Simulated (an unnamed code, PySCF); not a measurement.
# CH8BNO: results and run times by method

CH8BNO (SMILES [NH3+][BH2-]CO) has 12 atoms, and is taken here as neutral and with spin multiplicity 1. An NMR calculation at the B3LYP/pcSseg-2 level (256 basis functions) needed 25 s in PySCF, on 1 thread of an Arm Neoverse V1.

Neighbour distances include: C–O 1.44 Å, B–N 1.63 Å, B–C 1.61 Å, O–H 0.96 Å. NMR calculations, computed with PySCF 2.14.0 (with in-house routines). Settings: pcSseg-2 (256 functions); density fitting. Hardware for each run: 1 thread of an Arm Neoverse V1.

| Method | Mean C shielding (ppm) | Mean H shielding (ppm) | HOMO–LUMO gap (eV) | Wall time |
| --- | --- | --- | --- | --- |
| KT3 | 115.5 | 28.88 | 4.53 | 38 s |
| PBE | 111.9 | 28.69 | 4.62 | 38 s |
| B3LYP | 112.6 | 28.90 | 6.30 | 25 s |
| CAM-B3LYP | 116.9 | 28.84 | 8.98 | 34 s |
| PBE0 | 119.6 | 28.78 | 6.85 | 25 s |

On like hardware and at like settings, PBE0 took about 0.67 times as long as PBE. A ratio under one can come from fewer iterations or a quieter host.

Another geometry was used too. Neighbour distances include: C–O 1.44 Å, B–N 1.66 Å, B–C 1.63 Å, O–H 0.96 Å. Single point, computed with the unnamed code. Settings: def2-SVP (96 functions); no search from other starts. r²SCAN-D4 result: energy −197.46923 hartree.

The r²SCAN-D4/def2-SVP run was launched with `dft run input.yaml --threads 2 --pin off --max-ram 4350MiB --events-out events.jsonl --progress --plain --runs-dir runs`.

Each time is the wall time of a single run on a host shared with other jobs, which makes it rough. Results belong to these settings; their convergence is not shown here.
